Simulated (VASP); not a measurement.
# MoH5: results and run times by method

The system is a crystal of composition MoH5. A run at the r²SCAN level (6 atoms, 7×7×7 k mesh) finished in 5.5 min in VASP, with 1 MPI rank on an AMD EPYC 7R13 (Zen 3). Every run below took under ten minutes.

Starting cell: 6 atoms, space group P-62m, edges of 3.433, 3.433 and 3.111 Å, angles of 90°, 90° and 120°, 5.29 Å³ per atom. Relaxation of cell and atoms, run with VASP 6.6.1. Settings: plane waves to 600 eV with PAW (H, Mo_sv); a 12×12×12 k mesh; no spin polarisation. PBE took 85 s with 1 MPI rank on an AMD EPYC 9R45 (Zen 5). Result: relaxed volume 5.32 Å³/atom, no gap.

Starting cell: 6 atoms, space group P-62m, edges of 4.598, 4.598 and 4.132 Å, angles of 90°, 90° and 120°, 12.61 Å³ per atom. Relaxation of the atoms, run with VASP 6.6.1. Settings: plane waves to 520 eV with PAW (H, Mo_sv); a 7×7×7 k mesh; no spin polarisation. RPBE took 2.9 min with 1 MPI rank on an AMD EPYC 7R13 (Zen 3). Result: no gap.

Another cell: 6 atoms, space group P-62m, edges of 4.472, 4.472 and 4.019 Å, angles of 90°, 90° and 120°, 11.60 Å³ per atom. Single point with forces, stress and bands on a path, run with VASP 6.6.1. Settings: plane waves to 400 eV with PAW (H_s, Mo_sv); a 7×7×7 k mesh; no spin polarisation. r²SCAN took 5.5 min with 1 MPI rank on an AMD EPYC 7R13 (Zen 3). Result: no gap, pressure −30.8 GPa, largest force 1.629 eV/Å.

The forces show that the atoms are well away from equilibrium.

The r²SCAN run was launched with `mpirun -np 1 vasp_std > vasp.out`.

Times are wall-clock times, each measured once on a host shared with other jobs, which makes it rough. The results hold for the settings shown, and need not be converged.
